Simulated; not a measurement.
# What PBEsol and r²SCAN cost for Li2CO3

The system is a crystal of composition Li2CO3. A relaxation of cell and atoms at the r²SCAN+rVV10 level (6 atoms, 10×8×10 k mesh) finished in 7.2 min, on 2 threads of an Intel Xeon at 2.5 GHz (Skylake/Cascade Lake). Every run below took under ten minutes.

Starting cell: 6 atoms, space group Amm2, edges of 2.378, 2.725 and 8.151 Å, angles of 90°, 98.4° and 90°, 8.71 Å³ per atom. Relaxation of cell and atoms, computed with an electronic-structure code. Settings: plane waves to 500 eV with PAW; a 10×8×10 k mesh; no spin polarisation. r²SCAN+rVV10 took 7.2 min on 2 threads of an Intel Xeon at 2.5 GHz (Skylake/Cascade Lake). Result: relaxed volume 8.26 Å³/atom, no gap.

Starting cell: 6 atoms, edges of 3.324, 2.918 and 5.899 Å, angles of 90°, 90.1° and 90°, 9.54 Å³ per atom. Relaxation of cell and atoms, run with an electronic-structure code. Further output: fields on a grid. Settings: plane waves to 420 eV with PAW; a 6×8×4 k mesh; no spin polarisation. PBEsol took 5.6 min on 2 threads of an Intel Xeon at 2.5 GHz (Skylake/Cascade Lake). Result: relaxed volume 8.71 Å³/atom, no gap.

The r²SCAN+rVV10 run was launched with `dft run input.yaml --threads 2 --pin off --max-ram 2211MiB --backend cpu --events-out ev --progress --plain --runs-dir out`.

Each time is the wall time of a single run on a host shared with other jobs, which makes it rough. The program was a development build of December 2026, and later builds may differ in speed. The results hold for the settings shown, and need not be converged.
